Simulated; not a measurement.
CH3OSe at 6 levels of theory: results, times and hardware

CH3OSe has 6 atoms, and is taken here with a charge of +1 and with spin multiplicity 1. A run at the CCSD(T)/def2-TZVPP level (152 basis functions) needed 40 s, on 2 threads of an Arm Neoverse V1. Every run below took under a minute.

Neighbour distances: Se–O 1.95 Å, C–O 1.30 Å, O–H 0.98 Å, C–H 1.08 Å. Single points, computed with an electronic-structure code. Settings: def2-TZVPP (152 functions). Each one ran with 2 threads of an Arm Neoverse V1.

Method     Energy (hartree)  Correlation energy (hartree)  HOMO–LUMO gap (eV)  Wall time  Notes
PBE-D4     −2515.81386       –                             –                   3.1 s
r²SCAN-D4  −2516.21705       –                             –                   6.0 s
B3LYP-D4   −2516.33725       –                             –                   2.3 s
PBE0-D4    −2515.87588       –                             2.43                2.1 s
ωB97M-V    −2516.10444       –                             –                   7.0 s
CCSD(T)    −2514.64599       −0.70952                      –                   40 s       11 frozen orbitals

At the same numerical settings on the same kind of machine, r²SCAN-D4 took about 1.9 times as long as PBE-D4, ωB97M-V about 2.3 times and CCSD(T) about 13 times. The T1 diagnostic reaches 0.068, so coupled cluster is less dependable here than usual.

The CCSD(T) run was launched with:
    dft run in.yaml --threads 2 --pin off --events-out ev --progress --plain --max-ram 4352MiB

Times are wall-clock times, each measured once on a host shared with other jobs, which makes it rough. The times of the program are those of a development build of December 2026. Unless noted, its times include a search for a lower state from other starts. Results belong to these settings; their convergence is not shown here.
